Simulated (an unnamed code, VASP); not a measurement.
# Timings for Si2Te4S: PBE and r²SCAN

The system is a crystal of composition Si2Te4S. A run at the r²SCAN level (7 atoms, 6×8×6 k mesh) needed 47 s in the unnamed code, on 1 thread of an Intel Xeon 6975P-C (Granite Rapids).

Starting cell: 7 atoms, space group P2/m, edges of 6.750, 3.962 and 7.407 Å, angles of 90°, 106.7° and 90°, 27.11 Å³ per atom. Relaxation of cell and atoms, computed with VASP 6.6.1. Settings: plane waves to 500 eV with PAW (S, Si, Te); a 3×4×3 k mesh; no spin polarisation; PBE. Result: relaxed volume 25.99 Å³/atom, no gap.

Another cell: 7 atoms, space group P2/m, edges of 6.944, 3.889 and 7.048 Å, angles of 90°, 106.2° and 90°, 26.12 Å³ per atom. Single point with forces and stress, computed with the unnamed code. Settings: plane waves to 500 eV with PAW; a 6×8×6 k mesh; no spin polarisation. r²SCAN took 47 s on 1 thread of an Intel Xeon 6975P-C (Granite Rapids). Result: no gap, pressure −0.7 GPa, largest force 0.114 eV/Å.

The r²SCAN run was launched with `dft run input.yaml --threads 1 --pin off --max-ram 2560MiB --backend cpu --events-out ev --progress --plain --runs-dir out`.

Each time is the wall time of a single run on a host shared with other jobs, which makes it rough. The times of the unnamed code are those of a development build of December 2026. The results hold for the settings shown, and need not be converged.
